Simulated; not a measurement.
# The cost of calculations on CH3AlMgN

CH3AlMgN has 7 atoms, and is taken here as neutral and with spin multiplicity 2. A run at the r²SCAN-D4/def2-SVP level (79 basis functions) finished in 9.3 s, on 1 thread of an Arm Neoverse N1. Every run below took under ten seconds.

Neighbour distances include: Mg–Al 2.49 Å, Al–N 2.00 Å, Al–C 2.08 Å, Mg–N 2.64 Å. Single points, run with an electronic-structure code. Settings: unrestricted. Each run used 1 thread of an Arm Neoverse N1.

| Method | Basis | Energy (hartree) | Wall time | Notes |
| --- | --- | --- | --- | --- |
| r²SCAN-D4 | def2-SVP (79 functions) | −536.75064 | 9.3 s | no search from other starts |
| HF | STO-3G (31 functions) | −528.87260 | 0.76 s |  |

No ratio is drawn from the two times, since the runs differ in settings. ⟨S²⟩ of the unrestricted determinant reaches 1.03, against 0.75 for a pure spin state.

The r²SCAN-D4/def2-SVP run was launched with `dft run input.yaml --threads 1 --pin off --max-ram 2610MiB --events-out events.jsonl --progress --plain --runs-dir runs`.

Each time is the wall time of a single run on a shared host, where other jobs can slow it. The program was a development build of December 2026, and later builds may differ in speed. Unless noted, its times include a search for a lower state from other starts. The results hold for the settings shown, and need not be converged.
